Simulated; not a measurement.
# Timings for CH9BSi3: PBE and PBE0

CH9BSi3 has 14 atoms, and is taken here as neutral and with spin multiplicity 1. A geometry optimisation at the PBE0-D4/def2-TZVP level (227 basis functions) took 31 s, on 4 threads of an Arm Neoverse V2. Every run below took under a minute.

Neighbour distances at the start include: Si–Si 2.41 to 2.62 Å, Si–C 1.89 to 1.93 Å, B–Si 1.92 to 2.15 Å, Si–H 1.50 to 1.52 Å. Geometry optimisations, computed with an electronic-structure code.

| Method | Basis | Energy (hartree) | Dipole (D) | Wall time | Hardware |
| --- | --- | --- | --- | --- | --- |
| PBE-D4 | def2-SVP (127 functions) | −935.94439 | 2.47 | 58 s | 1 thread, Arm Neoverse V1 |
| PBE0-D4 | def2-TZVP (227 functions) | −936.42363 | 2.61 | 31 s | 4 threads, Arm Neoverse V2 |

No ratio is drawn from the two times, since the runs differ in hardware and settings.

The PBE0-D4/def2-TZVP run was launched with `dft run in.yaml --threads 4 --pin off --events-out ev --progress --plain --max-ram 10444MiB`.

Each time is the wall time of a single run on a shared host, where other jobs can slow it. The times of the program are those of a development build of December 2026. Unless noted, its times include a search for a lower state from other starts. The results hold for the settings shown, and need not be converged.
